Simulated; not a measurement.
# The cost of calculations on HClF2

The system is a crystal of composition HClF2. A run at the r²SCAN level (4 atoms, 12×12×6 k mesh) finished in 8.3 s, on 1 thread of an Arm Neoverse V2, building on an earlier run. Every run below took under a minute.

Cell: 4 atoms, space group P6/mmm, edges of 3.790, 3.790 and 6.054 Å, angles of 90°, 90° and 120°, 18.82 Å³ per atom. Single points, computed with an electronic-structure code. Settings: a 12×12×6 k mesh; no spin polarisation. Each one ran with 1 thread of an Arm Neoverse V2.

| Method | Basis | Gap (eV) | Pressure (GPa) | Wall time | Notes |
| --- | --- | --- | --- | --- | --- |
| PBE-D3(BJ) | PAW, 420 eV | 1.19 | 0.0 | 35 s | also forces, stress, bands on a path, DOS, Bader charges, populations and fields on a grid |
| r²SCAN | PAW, 500 eV | 1.63 | – | 8.3 s | started from an earlier run; also analysis of states |

No ratio is drawn from the two times, since the runs differ in settings.

The r²SCAN run was launched with `dft run input.yaml --threads 1 --pin off --max-ram 2560MiB --backend cpu --events-out ev --progress --plain --runs-dir out`.

Each time is the wall time of a single run on a shared host, where other jobs can slow it. The times of the program are those of a development build of December 2026. Gaps are read on the k mesh, which can miss the band edges. Results belong to these settings; their convergence is not shown here.
